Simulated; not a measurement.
# Timings for C4H11GeN: r²SCAN, CCSD(T) and more

C4H11GeN (SMILES CC=[N][GeH2][CH2]C) has 17 atoms, and is taken here as neutral and with spin multiplicity 1. A run at the CCSD(T)/def2-SVP level (157 basis functions) took 45 s, on 4 threads of an Arm Neoverse V2. Every run below took under a minute.

Neighbour distances include: Ge–N 1.87 Å, Ge–C 1.97 Å, C–N 1.27 Å, C–C 1.50 to 1.53 Å. Single points, computed with an electronic-structure code. Each one ran with 4 threads of an Arm Neoverse V2.

| Method | Basis | Energy (hartree) | Correlation energy (hartree) | Wall time | Notes |
| --- | --- | --- | --- | --- | --- |
| MP2 | def2-TZVPP (357 functions) | −2288.91839 | −1.15290 | 9.6 s | 14 frozen orbitals |
| CCSD(T) | def2-SVP (157 functions) | −2288.32268 | −1.05956 | 45 s | 14 frozen orbitals |

No ratio is drawn from the two times, since the runs differ in settings.

Another geometry was used too. Neighbour distances include: Ge–N 1.82 Å, Ge–C 2.00 Å, C–N 1.25 Å, C–C 1.49 to 1.52 Å. Single point, computed with an electronic-structure code. Settings: def2-SVP (157 functions); no search from other starts. r²SCAN-D4 took 2.0 s on 4 threads of an Arm Neoverse V2. Result: energy −2290.22662 hartree.

The CCSD(T)/def2-SVP run was launched with `dft run input.yaml --threads 4 --pin off --max-ram 7830MiB --events-out events.jsonl --progress --plain --runs-dir runs`.

Each time is the wall time of a single run on a host shared with other jobs, which makes it rough. The times of the program are those of a development build of December 2026. Unless noted, its times include a search for a lower state from other starts. Results belong to these settings; their convergence is not shown here.
